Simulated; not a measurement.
# Timings for GeSiAsH5: HF and r²SCAN

GeSiAsH5 (SMILES [SiH2]1[GeH2][AsH]1) has 8 atoms, and is taken here as neutral and with spin multiplicity 1. A run at the r²SCAN-D4/def2-SVP level (107 basis functions) finished in 1.0 s, on 2 threads of an Intel Xeon 6975P-C (Granite Rapids).

Neighbour distances include: Ge–As 2.82 Å, Si–As 2.22 Å, Ge–Si 2.45 Å, As–H 1.51 Å. Single points, computed with an electronic-structure code. Each run used 2 threads of an Intel Xeon 6975P-C (Granite Rapids).
- r²SCAN-D4 (def2-SVP, 107 functions; no search from other starts): 1.0 s; energy −4604.68626 hartree, HOMO–LUMO gap 3.46 eV
- HF (STO-3G, 50 functions): 0.20 s; energy −4549.49043 hartree

No cost ratio is given, since the runs differ in settings.

The r²SCAN-D4/def2-SVP run was launched with `dft run input.yaml --threads 2 --pin off --max-ram 4350MiB --events-out events.jsonl --progress --plain --runs-dir runs`.

Each time is the wall time of a single run on a shared host, where other jobs can slow it. The program was a development build of December 2026, and later builds may differ in speed. Unless noted, its times include a search for a lower state from other starts. Results belong to these settings; their convergence is not shown here.
